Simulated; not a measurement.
# Ti5Si2S at 2 levels of theory: results, times and hardware

The system is a crystal of composition Ti5Si2S. A run at the r²SCAN level (8 atoms, 8×8×4 k mesh) finished in 73 s, on 1 thread of an Arm Neoverse N1. Every run below took under five minutes.

Cell: 8 atoms, space group P4/mmm, edges of 4.014, 4.014 and 7.613 Å, angles of 90°, 15.33 Å³ per atom. Single points with forces and stress, computed with an electronic-structure code. Settings: an 8×8×4 k mesh; no spin polarisation. Each run used 1 thread of an Arm Neoverse N1.
- PBE (plane waves to 420 eV with PAW; also bands on a path, DOS, Bader charges, populations and fields on a grid): 3.4 min; no gap, pressure 0.0 GPa, largest force 0.002 eV/Å
- r²SCAN (plane waves to 500 eV with PAW): 73 s; no gap, pressure −1.2 GPa, largest force 0.014 eV/Å

No cost ratio is given, since the runs differ in settings.

The r²SCAN run was launched with `dft run input.yaml --threads 1 --pin off --max-ram 2560MiB --backend cpu --events-out ev --progress --plain --runs-dir out`.

Each time is the wall time of a single run on a host shared with other jobs, which makes it rough. The program was a development build of December 2026, and later builds may differ in speed. The results hold for the settings shown, and need not be converged.
